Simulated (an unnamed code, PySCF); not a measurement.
# What PBE and CCSD(T) cost for Si2H3SF3

Si2H3SF3 (SMILES F[SiH2]S[SiH](F)F) has 9 atoms, and is taken here as neutral and with spin multiplicity 1. A run at the CCSD(T)/def2-TZVPP level (261 basis functions) needed 3.9 min in the unnamed code, on 4 threads of an Arm Neoverse V2.

Neighbour distances: Si–S 2.11 to 2.13 Å, Si–F 1.58 to 1.59 Å, Si–H 1.47 to 1.48 Å. Single points, computed with the unnamed code. Each one ran with 4 threads of an Arm Neoverse V2.

| Method | Basis | Energy (hartree) | Correlation energy (hartree) | HOMO–LUMO gap (eV) | Dipole (D) | Wall time | Notes |
| --- | --- | --- | --- | --- | --- | --- | --- |
| PBE-D4 | def2-TZVPP (261 functions) | −1278.18784 | – | 6.18 | 1.08 | 2.6 s | also forces |
| r²SCAN-D4 | def2-TZVPP (261 functions) | −1278.74581 | – | 6.87 | 1.09 | 5.0 s | also forces |
| PBE0-D4 | def2-TZVPP (261 functions) | −1278.27792 | – | 8.32 | – | 3.5 s |  |
| ωB97M-V | def2-TZVPP (261 functions) | −1278.81124 | – | 12.31 | 1.15 | 13 s | also forces |
| ωB97X-V | def2-TZVPP (261 functions) | −1278.68812 | – | 12.76 | – | 8.5 s |  |
| B2PLYP | def2-TZVPP (261 functions) | −1278.42243 | – | – | – | 6.0 s | 18 frozen orbitals |
| MP2 | def2-QZVPP (471 functions) | −1277.21406 | −1.26497 | – | – | 20 s | 18 frozen orbitals |
| CCSD(T) | def2-TZVPP (261 functions) | −1277.13450 | −1.23005 | – | – | 3.9 min | 18 frozen orbitals |

With matching settings and hardware, r²SCAN-D4/def2-TZVPP took about 2.0 times as long as PBE-D4/def2-TZVPP, and ωB97M-V/def2-TZVPP about 4.9 times. No ratio to PBE-D4/def2-TZVPP is drawn for the other higher levels, since the runs differ in settings.

Neighbour distances: Si–S 2.11 to 2.13 Å, Si–F 1.58 to 1.59 Å, Si–H 1.47 to 1.48 Å. Single points, computed with PySCF 2.14.0. Each one ran with 1 thread of an Intel Xeon at 2.5 GHz (Skylake/Cascade Lake).

| Method | Basis | Energy (hartree) | Correlation energy (hartree) | HOMO–LUMO gap (eV) | Dipole (D) | Notes |
| --- | --- | --- | --- | --- | --- | --- |
| HF | def2-SVP (111 functions) | −1275.14928 | – | 15.27 | 1.34 | also forces |
| PBE0 | def2-SVP (111 functions) | −1277.52672 | – | 8.81 | 1.06 | also forces |
| CCSD | STO-3G (45 functions) | −1260.52256 | −0.17011 | – | – | 18 frozen orbitals |

No ratio to HF/def2-SVP is drawn for PBE0/def2-SVP or CCSD/STO-3G, because of different settings or possibly different loads on the hosts. A busy host probably lengthened the run of CCSD/STO-3G.

The CCSD(T)/def2-TZVPP run was launched with `dft run in.yaml --threads 4 --pin off --events-out ev --progress --plain --max-ram 10444MiB`.

Times are wall-clock times, each measured once on a host shared with other jobs, which makes it rough. The times of the unnamed code are those of a development build of December 2026. Unless noted, its times include a search for a lower state from other starts. The results hold for the settings shown, and need not be converged.
